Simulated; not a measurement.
CH6GeSn: results and run times by method

CH6GeSn (SMILES [GeH][CH2][SnH3]) has 9 atoms, and is taken here as neutral and with spin multiplicity 1. A run at the r²SCAN-D4/def2-SVP level (102 basis functions) took 4.2 s, on 2 threads of an Intel Xeon at 2.5 GHz (Skylake/Cascade Lake). Every run below took under ten seconds.

Neighbour distances include: Sn–C 2.16 Å, Ge–C 2.02 Å, Sn–H 1.66 to 1.67 Å, Ge–H 1.63 Å. Single points, computed with an electronic-structure code. Hardware for each run: 2 threads of an Intel Xeon at 2.5 GHz (Skylake/Cascade Lake).

Method     Basis                     Energy (hartree)  Wall time  Notes
r²SCAN-D4  def2-SVP (102 functions)  −2332.68771       4.2 s      no search from other starts; core potential
HF         STO-3G (56 functions)     −8055.89842       2.2 s

No ratio is drawn from the two times, since the runs differ in settings.

The r²SCAN-D4/def2-SVP run was launched with:
    dft run input.yaml --threads 2 --pin off --max-ram 4350MiB --events-out events.jsonl --progress --plain --runs-dir runs

Times are wall-clock times, each measured once on a host shared with other jobs, which makes it rough. The times of the program are those of a development build of December 2026. Unless noted, its times include a search for a lower state from other starts. The results hold for the settings shown, and need not be converged.
